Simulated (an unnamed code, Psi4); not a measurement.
# What CCSD cost for C3H3O

C3H3O (SMILES C=C[C]=O) has 7 atoms, and is taken here as neutral and with spin multiplicity 4, which need not be its ground state. A run at the CCSD/6-311+G** level (106 basis functions) took 3.4 min in Psi4, on 1 thread of an Intel Xeon Platinum 8259CL (Cascade Lake).

Neighbour distances: C–O 1.17 Å, C–C 1.33 to 1.39 Å, C–H 1.07 to 1.08 Å. Single point, run with Psi4 1.11. Settings: 6-311+G** (106 functions); unrestricted. CCSD (4 frozen orbitals) took 3.4 min on 1 thread of an Intel Xeon Platinum 8259CL (Cascade Lake). Result: energy −190.62996 hartree, correlation energy −0.57611 hartree.

Another geometry was used too. Neighbour distances: C–O 1.18 Å, C–C 1.36 to 1.42 Å, C–H 1.10 Å. Single point, computed with the unnamed code. Settings: def2-TZVPD (178 functions); unrestricted PBE0. Result: energy −190.96012 hartree.

The CCSD/6-311+G** run was launched with `psi4 input.inp input.out -n 1`.

Times are wall-clock times, each measured once on a shared host, where other jobs can slow it. The unnamed code was a development build of December 2026. The results hold for the settings shown, and need not be converged.
